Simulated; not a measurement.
# How long does CCSD(T) take for MgBr2?

MgBr2 has 3 atoms, and is taken here with a charge of +1 and with spin multiplicity 2. A run at the CCSD(T)/def2-TZVPP level (128 basis functions) took 49 s, on 4 threads of an Arm Neoverse V1. Every run below took under five minutes.

Neighbour distances: Mg–Br 2.32 Å. Single points, run with an electronic-structure code. Settings: unrestricted. Each run used 4 threads of an Arm Neoverse V1.

| Method | Basis | Energy (hartree) | Correlation energy (hartree) | Wall time | Notes |
| --- | --- | --- | --- | --- | --- |
| PBE-D4 | def2-TZVPP (128 functions) | −5347.27702 | – | 27 s |  |
| r²SCAN-D4 | def2-TZVPP (128 functions) | −5348.11513 | – | 2.4 min |  |
| B3LYP-D4 | def2-TZVPP (128 functions) | −5348.24486 | – | 37 s |  |
| PBE0-D4 | def2-TZVPP (128 functions) | −5347.46245 | – | 40 s |  |
| ωB97M-V | def2-TZVPP (128 functions) | −5347.84813 | – | 4.2 min |  |
| B2PLYP | def2-TZVPP (128 functions) | −5347.32629 | – | 27 s | 19 frozen orbitals |
| MP2 | def2-QZVPP (241 functions) | −5345.72309 | −1.36848 | 1.7 min | 19 frozen orbitals |
| CCSD(T) | def2-TZVPP (128 functions) | −5344.98264 | −0.73658 | 49 s | 19 frozen orbitals |

No ratio to PBE-D4/def2-TZVPP is drawn for the higher levels, because of different settings or searches for a lower state.

The CCSD(T)/def2-TZVPP run was launched with `dft run in.yaml --threads 4 --pin off --events-out ev --progress --plain --max-ram 10444MiB`.

Times are wall-clock times, each measured once on a shared host, where other jobs can slow it. The program was a development build of December 2026, and later builds may differ in speed. Unless noted, its times include a search for a lower state from other starts. Results belong to these settings; their convergence is not shown here.
